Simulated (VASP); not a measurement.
# How long does r²SCAN take for C12H2?

The system is a slab of composition C12H2. A run at the r²SCAN level (14 atoms, 6×6×1 k mesh) needed 10 min in VASP, with 1 MPI rank on an AMD EPYC (Zen 5).

Cell: 14 atoms, edges of 2.523, 2.523 and 25.035 Å, angles of 90°, 90° and 120°. Single points with forces and stress, computed with VASP 6.6.1. Settings: a 6×6×1 k mesh; no spin polarisation; symmetry off. Each run used 1 MPI rank on an AMD EPYC (Zen 5).
- PBE (plane waves to 520 eV with PAW (C, H)): 2.4 min; gap 1.63 eV, largest force 4.968 eV/Å
- r²SCAN (plane waves to 580 eV with PAW (C, H)): 10 min; gap 2.01 eV, largest force 5.109 eV/Å

No ratio is drawn from the two times, since the runs differ in settings. The forces show that the atoms are well away from equilibrium. The time of r²SCAN includes a first step with PBE, which took 2.8 min.

Each step of the r²SCAN run was launched with `mpirun -np 1 vasp_std > vasp.out`.

Each time is the wall time of a single run on a shared host, where other jobs can slow it. Gaps lie between the cell's highest filled and lowest empty level on the k mesh. The results hold for the settings shown, and need not be converged.
